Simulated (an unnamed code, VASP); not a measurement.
# What PBEsol and r²SCAN cost for Cd3In3Sb3Te3

The system is an interface cell of composition Cd3In3Sb3Te3. A run at the r²SCAN level (12 atoms, 9×9×2 k mesh) finished in VASP, with 1 MPI rank on an AMD EPYC (Zen 5).

Cell: 12 atoms, edges of 4.636, 4.636 and 27.875 Å, angles of 119.9°, 60.1° and 120°. Single point with forces, stress and fields on a grid, computed with VASP 6.6.1. Settings: plane waves to 440 eV with PAW (Cd, In_d, Sb, Te); a 9×9×2 k mesh; no spin polarisation; symmetry off. Result: gap 0.20 eV, largest force 0.023 eV/Å.

r²SCAN includes a first step with PBE.

Another structure of this composition, at the start: 12 atoms, edges of 4.636, 4.636 and 27.812 Å, angles of 120°, 60° and 120°. Relaxation of the atoms and part of the cell, run with the unnamed code. Further output: populations and fields on a grid. Settings: plane waves to 500 eV with PAW; a 9×9×2 k mesh; no spin polarisation. r²SCAN took 29 min on 2 threads of an AMD EPYC 7R43 (Zen 3). Result: gap 0.21 eV.

Another structure of this composition, at the start: 12 atoms, edges of 4.610, 4.610 and 27.582 Å, angles of 120.1°, 59.9° and 120°. Relaxation of the atoms and part of the cell, run with the unnamed code. Further output: populations and fields on a grid. Settings: plane waves to 420 eV with PAW; a 9×9×2 k mesh; no spin polarisation. PBEsol took 12 min on 2 threads of an Intel Xeon Platinum 8259CL (Cascade Lake). Result: no gap.

Each step of the r²SCAN (VASP) run was launched with `mpirun -np 1 vasp_std > vasp.out`.

Times are wall-clock times, each measured once on a shared host, where other jobs can slow it. The times of the unnamed code are those of a development build of December 2026. Gaps lie between the cell's highest filled and lowest empty level on the k mesh. The results hold for the settings shown, and need not be converged.
